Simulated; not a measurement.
# Timings for C3H9InO: PBE, CCSD(T) and more

C3H9InO has 14 atoms, and is taken here with a charge of +1 and with spin multiplicity 2. A run at the CCSD(T)/def2-TZVPP level (300 basis functions) took 41 s, on one NVIDIA H100 GPU and 2 threads of an AMD EPYC 7R13 (Zen 3). Every run below took under a minute.

Neighbour distances include: In–O 2.00 Å, In–C 2.14 Å, C–O 1.40 Å, C–C 1.52 Å. Single points, run with an electronic-structure code. Settings: unrestricted; core potential. Hardware for each run: one NVIDIA H100 GPU and 2 threads of an AMD EPYC 7R13 (Zen 3).

| Method | Basis | Energy (hartree) | Correlation energy (hartree) | Wall time | Notes |
| --- | --- | --- | --- | --- | --- |
| PBE-D4 | def2-TZVPP (300 functions) | −384.59926 | – | 7.0 s |  |
| r²SCAN-D4 | def2-TZVPP (300 functions) | −384.80074 | – | 9.0 s |  |
| B3LYP-D4 | def2-TZVPP (300 functions) | −384.92634 | – | 12 s |  |
| PBE0-D4 | def2-TZVPP (300 functions) | −384.60970 | – | 16 s |  |
| ωB97M-V | def2-TZVPP (300 functions) | −384.67389 | – | 17 s |  |
| B2PLYP | def2-TZVPP (300 functions) | −384.44501 | – | 13 s | 8 frozen orbitals |
| MP2 | def2-QZVPP (580 functions) | −383.94335 | −1.23478 | 22 s | 8 frozen orbitals |
| CCSD(T) | def2-TZVPP (300 functions) | −383.78593 | −1.08836 | 41 s | 8 frozen orbitals |

No ratio to PBE-D4/def2-TZVPP is drawn for the higher levels, because of different settings or searches for a lower state.

The CCSD(T)/def2-TZVPP run was launched with `dft run in.yaml --threads 2 --pin off --events-out ev --progress --plain --max-ram 22528MiB --backend cuda --devices 0, --max-vram 18GiB`.

Times are wall-clock times, each measured once on a host shared with other jobs, which makes it rough. Other jobs may have used the GPU too. The program was a development build of December 2026, and later builds may differ in speed. Unless noted, its times include a search for a lower state from other starts. The results hold for the settings shown, and need not be converged.
